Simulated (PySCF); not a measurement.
# How long does PBE0 take for C4H16Ge3?

C4H16Ge3 (SMILES C[C](C)(C)[GeH2][GeH2][GeH3]) has 23 atoms, and is taken here as neutral and with spin multiplicity 1. An NMR calculation at the PBE0/pcSseg-1 level (271 basis functions) needed 84 s in PySCF, on 1 thread of an Arm Neoverse V2. Every run below took under five minutes.

Neighbour distances include: Ge–Ge 2.42 to 2.43 Å, Ge–C 1.99 Å, C–C 1.53 Å, Ge–H 1.54 to 1.55 Å. NMR calculations, computed with PySCF 2.14.0 (with in-house routines). Settings: pcSseg-1 (271 functions); density fitting. Each run used 1 thread of an Arm Neoverse V2.

| Method | Mean C shielding (ppm) | Mean H shielding (ppm) | HOMO–LUMO gap (eV) | Wall time | Notes |
| --- | --- | --- | --- | --- | --- |
| PBE0 | 154.9 | 29.01 | 7.53 | 84 s | also field gradients |
| WP04 | 142.3 | 29.53 | 6.81 | 76 s |  |

No ratio is drawn from the two times, since the runs differ in settings.

Times are wall-clock times, each measured once on a shared host, where other jobs can slow it. Results belong to these settings; their convergence is not shown here.
